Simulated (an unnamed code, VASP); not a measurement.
How long does G₀W₀@PBE take for CaSe?

The system is a crystal of composition CaSe. A run at the G₀W₀@PBE level (2 atoms, 4×4×4 k mesh) finished in 10 s in the unnamed code, on one NVIDIA H100 GPU and 2 threads of an AMD EPYC 7R13 (Zen 3).

Cell: 2 atoms, space group Pm-3m, edges of 3.635 Å, angles of 90°, 24.01 Å³ per atom. Single points, run with the unnamed code. Settings: no spin polarisation.

Method      Basis        k mesh  Gap (eV)  Pressure (GPa)  Wall time  Hardware                                            Notes
PBE         PAW, 420 eV  8×8×8   0.77      0.6             1.5 s      2 threads, Arm Neoverse V2                          also forces, stress, bands on a path and fields on a grid
r²SCAN      PAW, 500 eV  6×6×6   1.23      0.0             1.1 s      4 threads, Arm Neoverse V1                          also forces and stress
HSE06       PAW, 420 eV  4×4×4   1.53      0.4             7.5 s      4 threads, Arm Neoverse V1                          also forces, stress and fields on a grid
HSE06       PAW, 420 eV  6×6×6   1.54      0.1             38 s       2 threads, Arm Neoverse V2                          also forces, stress and bands on a path
PBE0        PAW, 420 eV  6×6×6   2.21      0.1             38 s       2 threads, Arm Neoverse V2                          also forces, stress, bands on a path and fields on a grid
G₀W₀@HSE06  PAW, 420 eV  4×4×4   2.26      –               19 s       1 × NVIDIA H100 + 2 threads, AMD EPYC 7R13 (Zen 3)  263 empty bands; screening to 180 eV; contour deformation
G₀W₀@PBE    PAW, 420 eV  4×4×4   2.05      –               10 s       1 × NVIDIA H100 + 2 threads, AMD EPYC 7R13 (Zen 3)  510 empty bands; screening to 260 eV; contour deformation
G₀W₀@PBE0   PAW, 420 eV  4×4×4   2.47      –               30 s       1 × NVIDIA H100 + 2 threads, AMD EPYC 7R13 (Zen 3)  263 empty bands; screening to 180 eV; contour deformation

No ratio to PBE is drawn for the higher levels, since the runs differ in hardware or settings. The 2.26 eV of G₀W₀@HSE06 is a quasiparticle gap; its starting point has 1.53 eV.

Starting cell: 2 atoms, space group Pm-3m, edges of 3.651 Å, angles of 90°, 24.34 Å³ per atom. Relaxations of cell and atoms, computed with VASP 6.6.1. Settings: plane waves to 600 eV with PAW (Ca_sv, Se); a 6×6×6 k mesh; no spin polarisation.

Method  Relaxed volume (Å³/atom)  Gap (eV)  Hardware
PBEsol  23.33                     0.61      1 MPI rank, Intel Xeon Platinum 8259CL (Cascade Lake)
r²SCAN  24.10                     1.24      1 MPI rank, virtual AMD Turin

The cell relaxes to 24.10 Å³ per atom with r²SCAN, against 23.33 with PBEsol.

Starting cell: 2 atoms, space group Pm-3m, edges of 3.635 Å, angles of 90°, 24.01 Å³ per atom. Relaxation of cell and atoms, run with VASP 6.6.1. Settings: plane waves to 600 eV with PAW (Ca_sv, Se); a 4×4×4 k mesh; no spin polarisation; HSE06 with 1 MPI rank on an AMD EPYC 7R43 (Zen 3). Result: relaxed volume 24.22 Å³/atom, gap 1.55 eV.

Each step of the HSE06 (VASP) run was launched with:
    mpirun -np 1 vasp_std > vasp.out

Times are wall-clock times, each measured once on a shared host, where other jobs can slow it. Other jobs may have used the GPU too. The unnamed code was a development build of December 2026, and later builds may differ in speed. Gaps are read on the k mesh, which can miss the band edges. Results belong to these settings; their convergence is not shown here.
